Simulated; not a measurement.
HfTi3O8 at 2 levels of theory: results, times and hardware

The system is a crystal of composition HfTi3O8. A relaxation of cell and atoms at the r²SCAN level (12 atoms, 6×6×6 k mesh) needed 2.6 min, on 2 threads of an Intel Xeon Platinum 8259CL (Cascade Lake).

Starting cell: 12 atoms, space group Immm, edges of 5.551 Å, angles of 107.2°, 107.2° and 114.1°, 10.92 Å³ per atom. Relaxation of cell and atoms, computed with an electronic-structure code. Settings: plane waves to 500 eV with PAW; a 6×6×6 k mesh; no spin polarisation. r²SCAN took 2.6 min on 2 threads of an Intel Xeon Platinum 8259CL (Cascade Lake). Result: relaxed volume 10.94 Å³/atom, gap 2.38 eV.

Starting cell: 12 atoms, space group Immm, edges of 5.595 Å, angles of 107.1°, 107.1° and 114.4°, 11.18 Å³ per atom. Relaxation of cell and atoms, computed with an electronic-structure code. Settings: plane waves to 420 eV with PAW; a 6×6×6 k mesh; no spin polarisation. PBE took 97 s on 2 threads of an Arm Neoverse V1. Result: relaxed volume 11.19 Å³/atom, gap 1.99 eV.

The r²SCAN run was launched with:
    dft run input.yaml --threads 2 --pin off --max-ram 5120MiB --backend cpu --events-out ev --progress --plain --runs-dir out

Times are wall-clock times, each measured once on a host shared with other jobs, which makes it rough. The times of the program are those of a development build of December 2026. Gaps are read on the k mesh, which can miss the band edges. Results belong to these settings; their convergence is not shown here.
